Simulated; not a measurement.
# C3H7FN2 at 3 levels of theory: results, times and hardware

C3H7FN2 has 13 atoms, and is taken here with a charge of −1 and with spin multiplicity 2. A run at the B2PLYP/cc-pVDZ level (119 basis functions) took 38 s, on 4 threads of an Arm Neoverse V2. Every run below took under a minute.

Neighbour distances include: C–F 1.37 Å, C–N 1.39 to 1.40 Å, C–C 1.33 to 1.49 Å, N–H 1.01 Å. Single points, run with an electronic-structure code. Settings: unrestricted. Hardware for each run: 4 threads of an Arm Neoverse V2.

| Method | Basis | Energy (hartree) | Correlation energy (hartree) | Wall time | Notes |
| --- | --- | --- | --- | --- | --- |
| B3LYP | cc-pVTZ (278 functions) | −327.90886 | – | 17 s | also forces |
| B2PLYP | cc-pVDZ (119 functions) | −327.42731 | – | 38 s | 6 frozen orbitals; also forces |
| BCCD(T) | 6-31G (68 functions) | −326.35908 | −0.65345 | 26 s | 6 frozen orbitals |

No ratio to B3LYP/cc-pVTZ is drawn for B2PLYP/cc-pVDZ or BCCD(T)/6-31G, since the runs differ in settings.

The B2PLYP/cc-pVDZ run was launched with `dft run in.yaml --threads 4 --pin off --events-out ev --progress --plain --max-ram 10444MiB`.

Times are wall-clock times, each measured once on a shared host, where other jobs can slow it. The times of the program are those of a development build of December 2026. Unless noted, its times include a search for a lower state from other starts. Results belong to these settings; their convergence is not shown here.
